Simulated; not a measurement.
GaB2SiH4Cl at 3 levels of theory: results, times and hardware

GaB2SiH4Cl has 9 atoms, and is taken here as neutral and with spin multiplicity 1. A run at the CCSD(T)/def2-SVP level (116 basis functions) needed 12 s, on 2 threads of an Intel Xeon Platinum 8259CL (Cascade Lake).

Neighbour distances include: Ga–B 2.29 Å, Si–Cl 2.17 Å, B–Si 1.90 to 2.07 Å, B–B 1.60 Å. Single points, computed with an electronic-structure code. Each one ran with 2 threads of an Intel Xeon Platinum 8259CL (Cascade Lake).

Method   Basis                       Energy (hartree)  Correlation energy (hartree)  HOMO–LUMO gap (eV)  Dipole (D)  Wall time  Notes
PBE0     def2-TZVPD (253 functions)  −2726.09468       –                             4.16                0.72        14 s       also forces
MP2      def2-TZVPP (250 functions)  −2724.13455       −0.75188                      –                   –           11 s       21 frozen orbitals
CCSD(T)  def2-SVP (116 functions)    −2723.50845       −0.69057                      –                   –           12 s       21 frozen orbitals

No ratio to PBE0/def2-TZVPD is drawn for MP2/def2-TZVPP or CCSD(T)/def2-SVP, since the runs differ in settings.

The CCSD(T)/def2-SVP run was launched with:
    dft run input.yaml --threads 2 --pin off --max-ram 4350MiB --events-out events.jsonl --progress --plain --runs-dir runs

Times are wall-clock times, each measured once on a host shared with other jobs, which makes it rough. The times of the program are those of a development build of December 2026. Unless noted, its times include a search for a lower state from other starts. The results hold for the settings shown, and need not be converged.
